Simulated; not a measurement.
The cost of calculations on In12Sb12H32

In12Sb12H32 has 56 atoms, and is taken here as neutral and with spin multiplicity 3, which need not be its ground state. A run at the PBE0-D4/def2-TZVP level (1392 basis functions) took 85 s, on one NVIDIA H100 GPU and 11 threads of an AMD EPYC 7R13 (Zen 3).

Neighbour distances: In–Sb 2.79 to 2.94 Å, Sb–H 1.70 to 1.71 Å, In–H 1.72 to 1.74 Å. Single points, computed with an electronic-structure code. Settings: def2-TZVP (1392 functions); unrestricted; no search from other starts; density fitting; core potential. Each run used one NVIDIA H100 GPU and 11 threads of an AMD EPYC 7R13 (Zen 3).

Method   Energy (hartree)  Wall time  Notes
PBE-D4   −5184.34523       27 s       started from an earlier run
PBE0-D4  −5184.50252       85 s

No ratio is drawn from the two times, since the runs differ in settings.

The PBE0-D4 run was launched with:
    dft run in.yaml --threads 11 --pin off --events-out ev --progress --plain --max-ram 110592MiB --backend cuda --devices 0, --max-vram 75GiB

Times are wall-clock times, each measured once on a host shared with other jobs, which makes it rough. The program was a development build of December 2026, and later builds may differ in speed. Results belong to these settings; their convergence is not shown here.
